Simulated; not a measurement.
# What r²SCAN and PBE0 cost for C2H5FSi

C2H5FSi (SMILES C=C[SiH2]F) has 9 atoms, and is taken here as neutral and with spin multiplicity 3, which need not be its ground state. A run at the PBE0/def2-TZVPD level (202 basis functions) needed 12 s, on 2 threads of an Arm Neoverse N1. Every run below took under a minute.

Neighbour distances include: Si–F 1.65 Å, Si–C 1.87 Å, C–C 1.35 Å, Si–H 1.50 Å. Single point, run with an electronic-structure code. Settings: def2-TZVPD (202 functions); unrestricted. PBE0 took 12 s on 2 threads of an Arm Neoverse N1. Result: energy −468.20993 hartree.

Another geometry was used too. Neighbour distances include: Si–F 1.61 Å, Si–C 1.88 Å, C–C 1.33 Å, Si–H 1.46 Å. Single point, computed with an electronic-structure code. Settings: def2-SVP (85 functions); unrestricted; no search from other starts. r²SCAN-D4 took 3.9 s on 2 threads of an Arm Neoverse N1. Result: energy −468.08032 hartree.

The PBE0/def2-TZVPD run was launched with `dft run input.yaml --threads 2 --pin off --max-ram 4350MiB --events-out events.jsonl --progress --plain --runs-dir runs`.

Each time is the wall time of a single run on a shared host, where other jobs can slow it. The times of the program are those of a development build of December 2026. Unless noted, its times include a search for a lower state from other starts. Results belong to these settings; their convergence is not shown here.
